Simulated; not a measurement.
What r²SCAN and CCSD(T) cost for GaSiNF2

GaSiNF2 (SMILES F[Si+](F)[N][Ga]) has 5 atoms, and is taken here with a charge of +1 and with spin multiplicity 2. A run at the CCSD(T)/def2-SVP level (92 basis functions) needed 15 s, on 2 threads of an Intel Xeon 6975P-C (Granite Rapids).

Neighbour distances: Ga–N 2.21 Å, Si–F 1.56 Å, Si–N 1.64 Å. Single points, computed with an electronic-structure code. Settings: unrestricted. Each run used 2 threads of an Intel Xeon 6975P-C (Granite Rapids).

Method   Basis                       Energy (hartree)  Correlation energy (hartree)  Wall time  Notes
PBE0     def2-TZVPD (214 functions)  −2468.08066       –                             16 s       also forces
MP2      def2-TZVPP (183 functions)  −2466.42792       −0.93575                      25 s       17 frozen orbitals
CCSD(T)  def2-SVP (92 functions)     −2465.58131       −0.78659                      15 s       17 frozen orbitals

No ratio to PBE0/def2-TZVPD is drawn for MP2/def2-TZVPP or CCSD(T)/def2-SVP, since the runs differ in settings.

Another geometry was used too. Neighbour distances: Ga–N 2.40 Å, Si–F 1.56 Å, Si–N 1.64 Å. Single point, computed with an electronic-structure code. Settings: def2-SVP (92 functions); unrestricted; no search from other starts. r²SCAN-D4 took 1.4 s on 2 threads of an Intel Xeon 6975P-C (Granite Rapids). Result: energy −2467.87287 hartree.

The CCSD(T)/def2-SVP run was launched with:
    dft run input.yaml --threads 2 --pin off --max-ram 4350MiB --events-out events.jsonl --progress --plain --runs-dir runs

Times are wall-clock times, each measured once on a shared host, where other jobs can slow it. The program was a development build of December 2026, and later builds may differ in speed. Unless noted, its times include a search for a lower state from other starts. Results belong to these settings; their convergence is not shown here.
